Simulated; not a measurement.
# The cost of calculations on Rb2PdAs2

The system is a crystal of composition Rb2PdAs2. A run at the r²SCAN level (10 atoms, 6×6×6 k mesh) took 3.6 min, on 2 threads of an Intel Xeon at 2.5 GHz (Skylake/Cascade Lake). Every run below took under five minutes.

Cell: 10 atoms, space group Cmcm, edges of 6.180, 6.762 and 8.135 Å, angles of 114.6°, 90° and 90°, 30.92 Å³ per atom. Single points with forces, stress, Bader charges and fields on a grid, computed with an electronic-structure code. Settings: a 6×6×6 k mesh; no spin polarisation. Hardware for each run: 2 threads of an Intel Xeon at 2.5 GHz (Skylake/Cascade Lake).
- LDA (plane waves to 420 eV with PAW): 2.5 min; gap 0.62 eV, pressure −2.5 GPa, largest force 0.299 eV/Å
- r²SCAN (plane waves to 500 eV with PAW): 3.6 min; gap 1.08 eV, pressure 0.0 GPa, largest force 0.036 eV/Å

No ratio is drawn from the two times, since the runs differ in settings.

Starting cell: 10 atoms, space group Cmcm, edges of 8.059, 8.059 and 6.112 Å, angles of 90°, 90° and 131.1°, 29.91 Å³ per atom. Relaxation of cell and atoms, computed with an electronic-structure code. Further output: fields on a grid. Settings: plane waves to 500 eV with PAW; a 4×4×4 k mesh; no spin polarisation. r²SCAN+rVV10 took 2.2 min on 4 threads of an Arm Neoverse V2. Result: relaxed volume 29.98 Å³/atom, gap 0.99 eV.

The r²SCAN run was launched with `dft run input.yaml --threads 2 --pin off --max-ram 4096MiB --backend cpu --events-out ev --progress --plain --runs-dir out`.

Times are wall-clock times, each measured once on a shared host, where other jobs can slow it. The program was a development build of December 2026, and later builds may differ in speed. Gaps are read on the k mesh, which can miss the band edges. Results belong to these settings; their convergence is not shown here.
